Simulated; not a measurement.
Timings for CH8OSi2: LDA, CCSD(T) and more

CH8OSi2 (SMILES [SiH3]CO[SiH3]) has 12 atoms, and is taken here as neutral and with spin multiplicity 1. A run at the CCSD(T)/def2-TZVPP level (258 basis functions) took 1.7 min, on 4 threads of an Arm Neoverse V2. Every run below took under five minutes.

Neighbour distances include: Si–O 1.65 Å, Si–C 1.89 Å, C–O 1.42 Å, Si–H 1.48 to 1.49 Å. Single points, computed with an electronic-structure code. Each one ran with 4 threads of an Arm Neoverse V2.

Method        Basis                       Energy (hartree)  Correlation energy (hartree)  HOMO–LUMO gap (eV)  Dipole (D)  Wall time  Notes
LDA           def2-TZVPP (258 functions)  −693.91007        –                             5.82                –           1.1 s
revPBE-D4     def2-TZVPP (258 functions)  −697.06268        –                             6.08                –           1.7 s
B97M-V        def2-TZVPP (258 functions)  −697.03055        –                             6.66                –           8.0 s
r²SCAN-D4     def2-TZVPP (258 functions)  −697.08431        –                             6.76                1.04        4.4 s      also forces
CAM-B3LYP-D4  def2-TZVPP (258 functions)  −697.17661        –                             10.78               –           2.7 s
HSE06-D4      def2-TZVPP (258 functions)  −696.80663        –                             7.61                –           2.6 s
PBE0-D4       def2-TZVPP (258 functions)  −696.82695        –                             8.38                –           2.5 s
PBE-QIDH      def2-TZVPP (258 functions)  −696.63784        –                             –                   –           4.4 s      12 frozen orbitals
MP2           def2-QZVPP (494 functions)  −696.08324        −0.71525                      –                   –           19 s       12 frozen orbitals
RPA@PBE       def2-TZVPP (258 functions)  −696.46651        −1.18175                      –                   –           4.3 s      12 frozen orbitals
CCSD(T)       def2-TZVPP (258 functions)  −696.09056        −0.74688                      –                   –           1.7 min    12 frozen orbitals

With matching settings and hardware, PBE-QIDH/def2-TZVPP took about 4.2 times as long as LDA/def2-TZVPP, RPA@PBE/def2-TZVPP about 4.1 times and CCSD(T)/def2-TZVPP about 95 times. No ratio to LDA/def2-TZVPP is drawn for r²SCAN-D4/def2-TZVPP or MP2/def2-QZVPP, since the runs differ in settings.

The CCSD(T)/def2-TZVPP run was launched with:
    dft run in.yaml --threads 4 --pin off --events-out ev --progress --plain --max-ram 10444MiB

Times are wall-clock times, each measured once on a host shared with other jobs, which makes it rough. The program was a development build of December 2026, and later builds may differ in speed. Unless noted, its times include a search for a lower state from other starts. Results belong to these settings; their convergence is not shown here.
